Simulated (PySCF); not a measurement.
# The cost of calculations on C5H5N

C5H5N (SMILES C=C1C=CC=N1) has 11 atoms, and is taken here as neutral and with spin multiplicity 1. A run at the B3LYP/def2-TZVP level (216 basis functions) finished in 9.7 s in PySCF, on 1 thread of an Arm Neoverse V1.

Neighbour distances: C–N 1.29 to 1.40 Å, C–C 1.34 to 1.47 Å, C–H 1.07 to 1.08 Å. NMR calculation, computed with PySCF 2.14.0 (with in-house routines). Settings: pcSseg-1 (127 functions); density fitting; continuum solvent, chloroform. mPW1PW91 took 7.8 s on 1 thread of an Arm Neoverse V1. Result: mean C shielding 33.5 ppm, mean H shielding 24.47 ppm, HOMO–LUMO gap 5.17 eV.

The geometry is the same as above. Single point, computed with PySCF 2.14.0 (with in-house routines). Settings: def2-TZVP (216 functions); density fitting; continuum solvent, chloroform. B3LYP took 9.7 s on 1 thread of an Arm Neoverse V1. Result: energy −248.33999 hartree, HOMO–LUMO gap 4.73 eV, dipole 2.45 D.

Times are wall-clock times, each measured once on a shared host, where other jobs can slow it. Results belong to these settings; their convergence is not shown here.
